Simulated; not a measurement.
# Au3Ag at 4 levels of theory: results, times and hardware

Au3Ag has 4 atoms, and is taken here as neutral and with spin multiplicity 1. A run at the PBE0-D4/def2-TZVP level (160 basis functions) finished in 3.6 s, on 4 threads of an Arm Neoverse V1, building on an earlier run. Every run below took under ten seconds.

Neighbour distances: Au–Au 2.68 to 2.73 Å, Au–Ag 2.76 Å. Single points, computed with an electronic-structure code. Settings: no search from other starts; core potential. Each one ran with 4 threads of an Arm Neoverse V1.

| Method | Basis | Energy (hartree) | HOMO–LUMO gap (eV) | Wall time | Notes |
| --- | --- | --- | --- | --- | --- |
| PBE-D4 | def2-TZVP (160 functions) | −554.42651 | 0.47 | 2.5 s | started from an earlier run |
| r²SCAN-D4 | def2-TZVP (160 functions) | −554.49942 | 0.57 | 6.5 s | started from an earlier run |
| B3LYP-D4 | def2-mTZVP (141 functions) | −554.46961 | – | 2.6 s |  |
| PBE0-D4 | def2-TZVP (160 functions) | −554.25289 | 1.65 | 3.6 s | started from an earlier run |

No ratio to PBE-D4/def2-TZVP is drawn for r²SCAN-D4/def2-TZVP, B3LYP-D4/def2-mTZVP or PBE0-D4/def2-TZVP, because of different settings or a start from an earlier run.

The PBE0-D4/def2-TZVP run was launched with `dft run in.yaml --threads 4 --pin off --events-out ev --progress --plain --max-ram 3916MiB`.

Times are wall-clock times, each measured once on a shared host, where other jobs can slow it. The times of the program are those of a development build of December 2026. The results hold for the settings shown, and need not be converged.
